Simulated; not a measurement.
What HF and r²SCAN cost for CHF2KS

CHF2KS has 6 atoms, and is taken here as neutral and with spin multiplicity 1. A run at the r²SCAN-D4/def2-SVP level (89 basis functions) needed 3.3 s, on 1 thread of an Arm Neoverse V2. Every run below took under ten seconds.

Neighbour distances include: K–S 3.00 Å, K–F 2.03 Å, C–S 1.60 Å, C–F 1.34 Å. Single points, run with an electronic-structure code. Each run used 1 thread of an Arm Neoverse V2.

Method     Basis                    Energy (hartree)  Wall time  Notes
r²SCAN-D4  def2-SVP (89 functions)  −1235.95706       3.3 s      no search from other starts
HF         STO-3G (38 functions)    −1220.16628       0.26 s

No cost ratio is given, since the runs differ in settings.

The r²SCAN-D4/def2-SVP run was launched with:
    dft run input.yaml --threads 1 --pin off --max-ram 2610MiB --events-out events.jsonl --progress --plain --runs-dir runs

Times are wall-clock times, each measured once on a shared host, where other jobs can slow it. The program was a development build of December 2026, and later builds may differ in speed. Unless noted, its times include a search for a lower state from other starts. The results hold for the settings shown, and need not be converged.
